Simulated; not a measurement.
Timings for ZnSiNHF: HF and r²SCAN

ZnSiNHF (SMILES N=[Si](F)[Zn]) has 5 atoms, and is taken here as neutral and with spin multiplicity 2. A run at the r²SCAN-D4/def2-SVP level (82 basis functions) finished in 6.9 s, on 1 thread of an Arm Neoverse V1.

Neighbour distances: Zn–Si 2.56 Å, Si–F 1.65 Å, Si–N 1.63 Å, N–H 1.01 Å. Single points, run with an electronic-structure code. Settings: unrestricted. Hardware for each run: 1 thread of an Arm Neoverse V1.

Method     Basis                    Energy (hartree)  Wall time  Notes
r²SCAN-D4  def2-SVP (82 functions)  −2223.48836       6.9 s      no search from other starts
HF         STO-3G (38 functions)    −2195.33407       17 s

No ratio is drawn from the two times, since the runs differ in settings. ⟨S²⟩ of the unrestricted determinant reaches 2.34, against 0.75 for a pure spin state.

The r²SCAN-D4/def2-SVP run was launched with:
    dft run input.yaml --threads 1 --pin off --max-ram 2610MiB --events-out events.jsonl --progress --plain --runs-dir runs

Times are wall-clock times, each measured once on a shared host, where other jobs can slow it. The program was a development build of December 2026, and later builds may differ in speed. Unless noted, its times include a search for a lower state from other starts. The results hold for the settings shown, and need not be converged.
